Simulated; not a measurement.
Timings for Nb2N10H20: PBE, PBE0 and more

Nb2N10H20 has 32 atoms, and is taken here with a charge of +1 and with spin multiplicity 2. A run at the PBE0-D4/def2-SVP level (302 basis functions) needed 46 s, on 4 threads of an Intel Xeon Platinum 8488C (Sapphire Rapids), building on an earlier run. Every run below took under five minutes.

Neighbour distances: Nb–Nb 3.53 Å, Nb–N 1.98 to 2.29 Å, N–H 1.02 Å. Single points, run with an electronic-structure code. Settings: def2-SVP (302 functions); unrestricted; no search from other starts; core potential; started from an earlier run. Each one ran with 4 threads of an Intel Xeon Platinum 8488C (Sapphire Rapids).

Method   Energy (hartree)  Wall time
PBE-D4   −672.59180        13 s
PBE0-D4  −672.50961        46 s

No ratio is drawn from the two times, because of a start from an earlier run.

Neighbour distances at the start: Nb–Nb 3.58 Å, Nb–N 2.00 to 2.30 Å, N–H 1.02 Å. Geometry optimisation, run with an electronic-structure code. Settings: def2-SVP (302 functions); unrestricted; no search from other starts; core potential. r²SCAN-D4 took 2.2 min on 4 threads of an Intel Xeon Platinum 8488C (Sapphire Rapids). Result: energy −672.94444 hartree.

The PBE0-D4 run was launched with:
    dft run in.yaml --threads 4 --pin off --events-out ev --progress --plain --max-ram 6963MiB

Each time is the wall time of a single run on a host shared with other jobs, which makes it rough. The times of the program are those of a development build of December 2026. The results hold for the settings shown, and need not be converged.
